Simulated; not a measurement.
# How long does CCSD(T) take for CH3GeK?

CH3GeK has 6 atoms, and is taken here as neutral and with spin multiplicity 1. A run at the CCSD(T)/def2-TZVPP level (154 basis functions) took 45 s, on 2 threads of an Intel Xeon at 2.7 GHz.

Neighbour distances include: K–Ge 3.20 Å, Ge–C 1.88 Å, K–C 2.83 Å, Ge–H 1.69 Å. Single points, run with an electronic-structure code. Each run used 2 threads of an Intel Xeon at 2.7 GHz.
- PBE0 (def2-TZVPD, 154 functions; also forces): 3.9 s; energy −2716.33502 hartree, HOMO–LUMO gap 3.54 eV, dipole 9.40 D
- CCSD(T) (def2-TZVPP, 154 functions; 15 frozen orbitals): 45 s; energy −2714.75009 hartree, correlation energy −0.64629 hartree

No ratio is drawn from the two times, since the runs differ in settings.

The CCSD(T)/def2-TZVPP run was launched with `dft run input.yaml --threads 2 --pin off --max-ram 4350MiB --events-out events.jsonl --progress --plain --runs-dir runs`.

Each time is the wall time of a single run on a shared host, where other jobs can slow it. The times of the program are those of a development build of December 2026. Unless noted, its times include a search for a lower state from other starts. Results belong to these settings; their convergence is not shown here.
